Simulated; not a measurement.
# How long does CCSD(T) take for C6H3FO?

C6H3FO (SMILES C#Cc1ccc(F)o1) has 11 atoms, and is taken here as neutral and with spin multiplicity 1. A run at the CCSD(T)/def2-SVP level (127 basis functions) took 28 s, on 2 threads of an Intel Xeon at 2.7 GHz. Every run below took under a minute.

Neighbour distances: C–F 1.30 Å, C–O 1.32 to 1.37 Å, C–C 1.21 to 1.43 Å, C–H 1.07 to 1.09 Å. Single points, computed with an electronic-structure code. Each one ran with 2 threads of an Intel Xeon at 2.7 GHz.

| Method | Basis | Energy (hartree) | Correlation energy (hartree) | Wall time | Notes |
| --- | --- | --- | --- | --- | --- |
| MP2 | def2-TZVPP (290 functions) | −404.70007 | −1.39254 | 17 s | 8 frozen orbitals |
| CCSD(T) | def2-SVP (127 functions) | −404.03229 | −1.19524 | 28 s | 8 frozen orbitals |

No cost ratio is given, since the runs differ in settings.

Another geometry was used too. Neighbour distances: C–F 1.33 Å, C–O 1.33 to 1.36 Å, C–C 1.20 to 1.42 Å, C–H 1.05 to 1.07 Å. Single point, computed with an electronic-structure code. Settings: def2-SVP (127 functions); no search from other starts. r²SCAN-D4 took 2.1 s on 2 threads of an Intel Xeon at 2.7 GHz. Result: energy −404.88921 hartree.

The CCSD(T)/def2-SVP run was launched with `dft run input.yaml --threads 2 --pin off --max-ram 4350MiB --events-out events.jsonl --progress --plain --runs-dir runs`.

Each time is the wall time of a single run on a shared host, where other jobs can slow it. The times of the program are those of a development build of December 2026. Unless noted, its times include a search for a lower state from other starts. Results belong to these settings; their convergence is not shown here.
